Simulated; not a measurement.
# The cost of calculations on GaSi47O95

The system is a supercell of composition GaSi47O95. A run at the HSE06 level (143 atoms, 1×1×1 k mesh) took 7.0 min, on 8 threads of an Intel Xeon 6975P-C (Granite Rapids), building on an earlier run. Every run below took under ten minutes.

Cell: 143 atoms, edges of 11.362, 14.372 and 14.189 Å, angles of 90°, 90° and 108.4°, 15.37 Å³ per atom. Single points with forces, computed with an electronic-structure code. Settings: spin-polarised; total moment held. Each one ran with 8 threads of an Intel Xeon 6975P-C (Granite Rapids).
- PBE (plane waves to 420 eV with PAW (an earlier set); 2×2×2 shifted mesh; started from an earlier run; also populations, field gradients and analysis of states): 3.5 min; gap 1.18 eV, largest force 0.020 eV/Å, net moment 1.00 μB
- r²SCAN (plane waves to 500 eV with PAW (an earlier set); 1×1×1 mesh): 46 s; gap 1.92 eV, largest force 0.478 eV/Å, net moment 1.00 μB
- HSE06 (plane waves to 420 eV with PAW (an earlier set); 1×1×1 mesh; started from an earlier run; also populations, field gradients and analysis of states): 7.0 min; gap 2.58 eV, largest force 0.713 eV/Å, net moment 1.00 μB

No ratio to PBE is drawn for r²SCAN or HSE06, since the runs differ in settings.

The HSE06 run was launched with `dft run input.yaml --threads 8 --pin off --max-ram 19783MiB --backend cpu --events-out ev --progress --plain --runs-dir out`.

Each time is the wall time of a single run on a host shared with other jobs, which makes it rough. The times of the program are those of a development build of December 2026. With spin, its times can include a search for a lower state. Gaps lie between the cell's highest filled and lowest empty level on the k mesh. The results hold for the settings shown, and need not be converged.
